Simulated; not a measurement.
# The cost of calculations on CAlOSe

CAlOSe (SMILES [O]1[C]2[Se][Al]12) has 4 atoms, and is taken here as neutral and with spin multiplicity 2. A run at the r²SCAN-D4/def2-SVP level (78 basis functions) finished in 1.9 s, on 2 threads of an Intel Xeon at 2.7 GHz. Every run below took under ten seconds.

Neighbour distances include: Al–Se 2.45 Å, C–Se 1.89 Å, Al–O 1.77 Å, Al–C 2.35 Å. Single points, computed with an electronic-structure code. Settings: unrestricted. Hardware for each run: 2 threads of an Intel Xeon at 2.7 GHz.

| Method | Basis | Energy (hartree) | Wall time | Notes |
| --- | --- | --- | --- | --- |
| r²SCAN-D4 | def2-SVP (78 functions) | −2756.72958 | 1.9 s | no search from other starts |
| HF | STO-3G (37 functions) | −2723.77392 | 0.95 s |  |

No cost ratio is given, since the runs differ in settings.

The r²SCAN-D4/def2-SVP run was launched with `dft run input.yaml --threads 2 --pin off --max-ram 4350MiB --events-out events.jsonl --progress --plain --runs-dir runs`.

Each time is the wall time of a single run on a shared host, where other jobs can slow it. The program was a development build of December 2026, and later builds may differ in speed. Unless noted, its times include a search for a lower state from other starts. The results hold for the settings shown, and need not be converged.
